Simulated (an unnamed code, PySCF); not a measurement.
# C6H9B at 4 levels of theory: results, times and hardware

C6H9B (SMILES BC1C=CC=CC1) has 16 atoms, and is taken here as neutral and with spin multiplicity 1. A run at the CCSD(T)/def2-SVP level (143 basis functions) took 20 s in the unnamed code, on 2 threads of an Intel Xeon 6975P-C (Granite Rapids).

Neighbour distances: C–C 1.35 to 1.54 Å, B–C 1.55 Å, C–H 1.09 to 1.14 Å, B–H 1.21 Å. Single points, run with the unnamed code. Each run used 2 threads of an Intel Xeon 6975P-C (Granite Rapids).

| Method | Basis | Energy (hartree) | Correlation energy (hartree) | Wall time | Notes |
| --- | --- | --- | --- | --- | --- |
| MP2 | def2-TZVPP (343 functions) | −258.23455 | −1.07034 | 19 s | 7 frozen orbitals |
| CCSD(T) | def2-SVP (143 functions) | −257.87662 | −0.98887 | 20 s | 7 frozen orbitals |

No cost ratio is given, since the runs differ in settings.

Another geometry was used too. Neighbour distances: C–C 1.30 to 1.59 Å, B–C 1.56 Å, C–H 1.02 to 1.22 Å, B–H 1.19 to 1.25 Å. TDDFT calculation with polarisability and fields on a grid, computed with PySCF 2.14.0 (with in-house routines). Settings: def2-SVPD (212 functions); density fitting; B3LYP (5 singlets and 2 triplets). Result: lowest singlet excitation 3.74 eV, HOMO–LUMO gap 4.66 eV.

Another geometry was used too. Neighbour distances: C–C 1.33 to 1.54 Å, B–C 1.57 Å, C–H 1.08 to 1.11 Å, B–H 1.17 Å. Single point, run with the unnamed code. Settings: def2-SVP (143 functions); no search from other starts. r²SCAN-D4 took 2.1 s on 2 threads of an Intel Xeon 6975P-C (Granite Rapids). Result: energy −258.48512 hartree, HOMO–LUMO gap 3.31 eV.

The CCSD(T)/def2-SVP run was launched with `dft run input.yaml --threads 2 --pin off --max-ram 5220MiB --events-out events.jsonl --progress --plain --runs-dir runs`.

Times are wall-clock times, each measured once on a host shared with other jobs, which makes it rough. The times of the unnamed code are those of a development build of December 2026. Unless noted, its times include a search for a lower state from other starts. Results belong to these settings; their convergence is not shown here.
